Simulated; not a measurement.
# Timings for C2H8NSb: r²SCAN, CCSD(T) and more

C2H8NSb (SMILES C[CH2][SbH][NH2]) has 12 atoms, and is taken here as neutral and with spin multiplicity 1. A run at the CCSD(T)/def2-SVP level (108 basis functions) finished in 14 s, on 2 threads of an Intel Xeon Platinum 8259CL (Cascade Lake). Every run below took under a minute.

Neighbour distances include: Sb–N 2.08 Å, C–Sb 2.20 Å, C–C 1.52 Å, Sb–H 1.74 Å. Single points, run with an electronic-structure code. Settings: core potential. Hardware for each run: 2 threads of an Intel Xeon Platinum 8259CL (Cascade Lake).
- PBE0 (def2-TZVPD, 239 functions; also forces): 9.0 s; energy −375.91798 hartree, HOMO–LUMO gap 6.09 eV, dipole 0.48 D
- MP2 (def2-TZVPP, 255 functions; 7 frozen orbitals): 8.4 s; energy −375.07781 hartree, correlation energy −0.93593 hartree
- CCSD(T) (def2-SVP, 108 functions; 7 frozen orbitals): 14 s; energy −374.63783 hartree, correlation energy −0.66625 hartree

No ratio to PBE0/def2-TZVPD is drawn for MP2/def2-TZVPP or CCSD(T)/def2-SVP, since the runs differ in settings.

Another geometry was used too. Neighbour distances include: Sb–N 2.03 Å, C–Sb 2.19 Å, C–C 1.51 Å, Sb–H 1.71 Å. Single point, run with an electronic-structure code. Settings: def2-SVP (108 functions); no search from other starts; core potential. r²SCAN-D4 took 3.3 s on 2 threads of an Intel Xeon Platinum 8259CL (Cascade Lake). Result: energy −375.91374 hartree.

The CCSD(T)/def2-SVP run was launched with `dft run input.yaml --threads 2 --pin off --max-ram 4350MiB --events-out events.jsonl --progress --plain --runs-dir runs`.

Times are wall-clock times, each measured once on a host shared with other jobs, which makes it rough. The times of the program are those of a development build of December 2026. Unless noted, its times include a search for a lower state from other starts. Results belong to these settings; their convergence is not shown here.
